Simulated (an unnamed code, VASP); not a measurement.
# Timings for LuTi2Ga4: PBE, r²SCAN

The system is a crystal of composition LuTi2Ga4. A run at the r²SCAN level (7 atoms, 8×8×8 k mesh) needed 29 min in VASP, with 1 MPI rank on an Intel Xeon.

Starting cell: 7 atoms, space group I4/mmm, edges of 5.447 Å, angles of 104.5°, 104.5° and 120°, 17.31 Å³ per atom. Relaxations of cell and atoms, run with the unnamed code. Further output: fields on a grid. Settings: plane waves to 420 eV with PAW; an 8×8×8 k mesh; no spin polarisation. Each run used 8 threads of an Arm Neoverse V1.
- PBE: relaxed volume 17.55 Å³/atom, no gap
- PBEsol: relaxed volume 16.79 Å³/atom, no gap

Another cell: 7 atoms, space group I4/mmm, edges of 5.400, 5.404 and 5.404 Å, angles of 104.5°, 120° and 60°, 16.90 Å³ per atom. Single point with forces, stress and fields on a grid, run with VASP 6.6.1. Settings: plane waves to 520 eV with PAW (Ga_d, Lu, Ti_sv); an 8×8×8 k mesh; no spin polarisation. r²SCAN took 29 min with 1 MPI rank on an Intel Xeon. Result: no gap, pressure 2.2 GPa, largest force 0.316 eV/Å.

The time of r²SCAN includes a first step with PBE, which took 5.3 min.

Each step of the r²SCAN run was launched with `mpirun -np 1 vasp_std > vasp.out`.

Times are wall-clock times, each measured once on a host shared with other jobs, which makes it rough. The results hold for the settings shown, and need not be converged.
